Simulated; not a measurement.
# LiSiH3O: results and run times by method

LiSiH3O (SMILES [Li][O][SiH3]) has 6 atoms, and is taken here as neutral and with spin multiplicity 1. A run at the CCSD(T)/def2-TZVPP level (134 basis functions) finished in 2.5 s, on 2 threads of an AMD EPYC 9B45 (Zen 5). Every run below took under ten seconds.

Neighbour distances: Si–O 1.60 Å, Li–O 1.62 Å, Si–H 1.50 Å. Single points, run with an electronic-structure code. Settings: def2-TZVPP (134 functions). Each one ran with 2 threads of an AMD EPYC 9B45 (Zen 5).

| Method | Energy (hartree) | Correlation energy (hartree) | HOMO–LUMO gap (eV) | Wall time | Notes |
| --- | --- | --- | --- | --- | --- |
| PBE-D4 | −373.90474 | – | – | 0.40 s |  |
| r²SCAN-D4 | −374.09541 | – | – | 0.75 s |  |
| B3LYP-D4 | −374.20593 | – | – | 0.55 s |  |
| PBE0-D4 | −373.93895 | – | 5.65 | 0.50 s |  |
| ωB97M-V | −374.10734 | – | – | 1.6 s |  |
| CCSD(T) | −373.57357 | −0.45138 | – | 2.5 s | 6 frozen orbitals |

On like hardware and at like settings, CCSD(T) took about 1.5 times as long as ωB97M-V.

The CCSD(T) run was launched with `dft run in.yaml --threads 2 --pin off --events-out ev --progress --plain --max-ram 4352MiB`.

Times are wall-clock times, each measured once on a host shared with other jobs, which makes it rough. The program was a development build of December 2026, and later builds may differ in speed. Unless noted, its times include a search for a lower state from other starts. Results belong to these settings; their convergence is not shown here.
